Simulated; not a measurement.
# GeH3SF3 at 2 levels of theory: results, times and hardware

GeH3SF3 has 8 atoms, and is taken here as neutral and with spin multiplicity 1. A geometry optimisation at the PBE0-D4/def2-SVP level (107 basis functions) needed 23 s, on 2 threads of an AMD EPYC 9R45 (Zen 5).

Neighbour distances at the start include: Ge–S 2.24 Å, Ge–F 1.72 to 1.73 Å, Ge–H 1.52 Å, S–H 1.35 Å. No bond of normal length joins GeH2SF2 and HF, which come within 2.60 Å. Geometry optimisation, run with an electronic-structure code. Settings: def2-SVP (107 functions). PBE0-D4 took 23 s on 2 threads of an AMD EPYC 9R45 (Zen 5). Result: energy −2775.31917 hartree, dipole 3.09 D.

Neighbour distances at the start include: Ge–S 2.24 Å, Ge–F 1.74 to 1.75 Å, Ge–H 1.54 Å, S–H 1.36 Å. No bond of normal length joins GeH2SF2 and HF, which come within 2.60 Å. Geometry optimisation, run with an electronic-structure code. Settings: def2-SVP (107 functions). PBE-D4 took 36 s on 2 threads of an Arm Neoverse V2. Result: energy −2775.23226 hartree, dipole 2.92 D.

The PBE0-D4 run was launched with `dft run input.yaml --threads 2 --pin off --max-ram 3072MiB --backend cpu --events-out ev --progress --plain --runs-dir out`.

Each time is the wall time of a single run on a shared host, where other jobs can slow it. The program was a development build of December 2026, and later builds may differ in speed. Unless noted, its times include a search for a lower state from other starts. Results belong to these settings; their convergence is not shown here.
